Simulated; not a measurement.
# VH3O4 at 2 levels of theory: results, times and hardware

VH3O4 has 8 atoms, and is taken here as neutral and with spin multiplicity 1. A run at the r²SCAN-D4/def2-SVP level (102 basis functions) needed 2.5 s, on 2 threads of an Arm Neoverse V1. Every run below took under ten seconds.

Neighbour distances: V–O 1.53 to 1.61 Å, O–O 1.24 Å, V–H 1.48 Å, O–H 0.96 Å. Single points, run with an electronic-structure code. Each one ran with 2 threads of an Arm Neoverse V1.

| Method | Basis | Energy (hartree) | HOMO–LUMO gap (eV) | Wall time | Notes |
| --- | --- | --- | --- | --- | --- |
| r²SCAN-D4 | def2-SVP (102 functions) | −1246.12343 | 2.53 | 2.5 s | no search from other starts |
| HF | STO-3G (41 functions) | −1230.24981 | – | 0.28 s |  |

No ratio is drawn from the two times, since the runs differ in settings.

The r²SCAN-D4/def2-SVP run was launched with `dft run input.yaml --threads 2 --pin off --max-ram 5220MiB --events-out events.jsonl --progress --plain --runs-dir runs`.

Times are wall-clock times, each measured once on a host shared with other jobs, which makes it rough. The times of the program are those of a development build of December 2026. Unless noted, its times include a search for a lower state from other starts. The results hold for the settings shown, and need not be converged.
